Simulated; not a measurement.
# AlH3OF at 2 levels of theory: results, times and hardware

AlH3OF has 6 atoms, and is taken here as neutral and with spin multiplicity 2. A geometry optimisation at the B3LYP/def2-SVP level (61 basis functions) took 28 s, on 1 thread of an Arm Neoverse V1. Every run below took under a minute.

Neighbour distances at the start: Al–F 1.67 Å, Al–O 1.75 Å, Al–H 1.57 to 1.77 Å, O–H 0.97 Å. Geometry optimisation, computed with an electronic-structure code. Settings: def2-SVP (61 functions); unrestricted. B3LYP took 28 s on 1 thread of an Arm Neoverse V1. Result: energy −419.13538 hartree, dipole 1.67 D.

Neighbour distances at the start: Al–F 1.68 Å, Al–O 1.73 Å, Al–H 1.66 to 1.68 Å, O–H 0.98 Å. Geometry optimisation, computed with an electronic-structure code. Settings: def2-SVP (61 functions); unrestricted. PBE took 26 s on 1 thread of an Arm Neoverse V1. Result: energy −418.79939 hartree, dipole 0.92 D.

The B3LYP run was launched with `dft run input.yaml --threads 1 --pin off --max-ram 2048MiB --backend cpu --events-out ev --progress --plain --runs-dir out`.

Each time is the wall time of a single run on a shared host, where other jobs can slow it. The program was a development build of December 2026, and later builds may differ in speed. Unless noted, its times include a search for a lower state from other starts. Results belong to these settings; their convergence is not shown here.
